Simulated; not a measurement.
# ZnPHSeS: results and run times by method

ZnPHSeS (SMILES [ZnH][S]P=[Se]) has 5 atoms, and is taken here as neutral and with spin multiplicity 1. A run at the CCSD(T)/def2-SVP level (104 basis functions) needed 12 s, on 2 threads of an Arm Neoverse V1. Every run below took under a minute.

Neighbour distances: P–Se 2.09 Å, Zn–S 2.22 Å, P–S 2.14 Å, Zn–H 1.53 Å. Single points, computed with an electronic-structure code. Hardware for each run: 2 threads of an Arm Neoverse V1.

| Method | Basis | Energy (hartree) | Correlation energy (hartree) | Wall time | Notes |
| --- | --- | --- | --- | --- | --- |
| MP2 | def2-TZVPP (210 functions) | −4917.98314 | −1.42336 | 8.7 s | 24 frozen orbitals |
| CCSD(T) | def2-SVP (104 functions) | −4916.62637 | −0.87206 | 12 s | 24 frozen orbitals |

No ratio is drawn from the two times, since the runs differ in settings.

The CCSD(T)/def2-SVP run was launched with `dft run input.yaml --threads 2 --pin off --max-ram 4350MiB --events-out events.jsonl --progress --plain --runs-dir runs`.

Times are wall-clock times, each measured once on a host shared with other jobs, which makes it rough. The times of the program are those of a development build of December 2026. Unless noted, its times include a search for a lower state from other starts. The results hold for the settings shown, and need not be converged.
